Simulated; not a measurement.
# The cost of calculations on SiNHSe2

SiNHSe2 (SMILES N=[Si]1[Se][Se]1) has 5 atoms, and is taken here as neutral and with spin multiplicity 3, which need not be its ground state. A run at the PBE0/def2-TZVPD level (203 basis functions) needed 57 s, on 1 thread of an Intel Xeon at 2.5 GHz (Skylake/Cascade Lake). Every run below took under a minute.

Neighbour distances: Se–Se 2.53 Å, Si–Se 2.22 to 2.25 Å, Si–N 1.60 Å, N–H 1.02 Å. Single point, computed with an electronic-structure code. Settings: def2-TZVPD (203 functions); unrestricted. PBE0 took 57 s on 1 thread of an Intel Xeon at 2.5 GHz (Skylake/Cascade Lake). Result: energy −5147.20910 hartree.

Another geometry was used too. Neighbour distances: Se–Se 2.48 Å, Si–Se 2.25 to 2.26 Å, Si–N 1.61 Å, N–H 1.01 Å. Single point, run with an electronic-structure code. Settings: def2-SVP (101 functions); unrestricted; no search from other starts. r²SCAN-D4 took 9.0 s on 1 thread of an Intel Xeon at 2.5 GHz (Skylake/Cascade Lake). Result: energy −5147.12873 hartree.

The PBE0/def2-TZVPD run was launched with `dft run input.yaml --threads 1 --pin off --max-ram 2610MiB --events-out events.jsonl --progress --plain --runs-dir runs`.

Each time is the wall time of a single run on a host shared with other jobs, which makes it rough. The program was a development build of December 2026, and later builds may differ in speed. Unless noted, its times include a search for a lower state from other starts. The results hold for the settings shown, and need not be converged.
